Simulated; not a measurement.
# Te2O3 at 2 levels of theory: results, times and hardware

The system is a crystal of composition Te2O3. A run at the r²SCAN level (10 atoms, 6×6×6 k mesh) needed 38 s, on 1 thread of an Arm Neoverse V2. Every run below took under five minutes.

Cell: 10 atoms, space group R-3c, edges of 6.064 Å, angles of 64.6°, 17.36 Å³ per atom. Single points with forces and stress, computed with an electronic-structure code. Settings: a 6×6×6 k mesh; no spin polarisation. Each run used 1 thread of an Arm Neoverse V2.

| Method | Basis | Gap (eV) | Pressure (GPa) | Largest force (eV/Å) | Wall time | Notes |
| --- | --- | --- | --- | --- | --- | --- |
| PBE | PAW, 420 eV | 0.28 | 0.0 | 0.003 | 2.9 min | also bands on a path, DOS, Bader charges and populations |
| r²SCAN | PAW, 500 eV | 0.24 | −3.9 | 0.277 | 38 s |  |

No cost ratio is given, since the runs differ in settings.

The r²SCAN run was launched with `dft run input.yaml --threads 1 --pin off --max-ram 2560MiB --backend cpu --events-out ev --progress --plain --runs-dir out`.

Each time is the wall time of a single run on a host shared with other jobs, which makes it rough. The program was a development build of December 2026, and later builds may differ in speed. Gaps are read on the k mesh, which can miss the band edges. Results belong to these settings; their convergence is not shown here.
